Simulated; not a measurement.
How long does PBE0 take for HgF3?

HgF3 has 4 atoms, and is taken here as neutral and with spin multiplicity 2. A run at the PBE0-D4/def2-TZVPD level (166 basis functions) took 16 s, on 2 threads of an Arm Neoverse V1, building on an earlier run.

Neighbour distances: Hg–F 2.11 Å. Single points, run with an electronic-structure code. Settings: def2-TZVPD (166 functions); unrestricted; no search from other starts; core potential; started from an earlier run. Hardware for each run: 2 threads of an Arm Neoverse V1.

Method     Energy (hartree)  Wall time
PBE-D4     −452.79506        9.5 s
r²SCAN-D4  −452.96929        23 s
PBE0-D4    −452.71504        16 s

No ratio to PBE-D4 is drawn for r²SCAN-D4 or PBE0-D4, because of a start from an earlier run.

The PBE0-D4 run was launched with:
    dft run in.yaml --threads 2 --pin off --events-out ev --progress --plain --max-ram 4352MiB

Times are wall-clock times, each measured once on a host shared with other jobs, which makes it rough. The program was a development build of December 2026, and later builds may differ in speed. Results belong to these settings; their convergence is not shown here.
